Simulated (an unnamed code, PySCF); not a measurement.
# Timings for C4H12GeO: r²SCAN and more

C4H12GeO (SMILES CCCC[O][GeH3]) has 18 atoms, and is taken here as neutral and with spin multiplicity 1. A TDDFT calculation at the PBE0/def2-SVPD level (237 basis functions) finished in PySCF.

Neighbour distances include: Ge–O 1.74 Å, C–O 1.41 Å, C–C 1.52 to 1.53 Å, Ge–H 1.49 to 1.51 Å. Single points, computed with the unnamed code. Hardware for each run: 4 threads of an Intel Xeon 6975P-C (Granite Rapids).
- r²SCAN-D4 (def2-SVP, 162 functions; no search from other starts): 1.1 s; energy −2311.29321 hartree
- HF (STO-3G, 55 functions): 0.20 s; energy −2282.24886 hartree

No cost ratio is given, since the runs differ in settings.

Neighbour distances include: Ge–O 1.74 Å, C–O 1.41 Å, C–C 1.52 to 1.53 Å, Ge–H 1.49 to 1.51 Å. TDDFT calculation with polarisability and fields on a grid, computed with PySCF 2.14.0 (with in-house routines). Settings: def2-SVPD (237 functions); density fitting; PBE0 (6 singlets and 2 triplets). Result: lowest singlet excitation 6.45 eV, HOMO–LUMO gap 7.87 eV.

The r²SCAN-D4/def2-SVP run was launched with `dft run input.yaml --threads 4 --pin off --max-ram 7830MiB --events-out events.jsonl --progress --plain --runs-dir runs`.

Each time is the wall time of a single run on a host shared with other jobs, which makes it rough. The unnamed code was a development build of December 2026, and later builds may differ in speed. Unless noted, its times include a search for a lower state from other starts. Results belong to these settings; their convergence is not shown here.
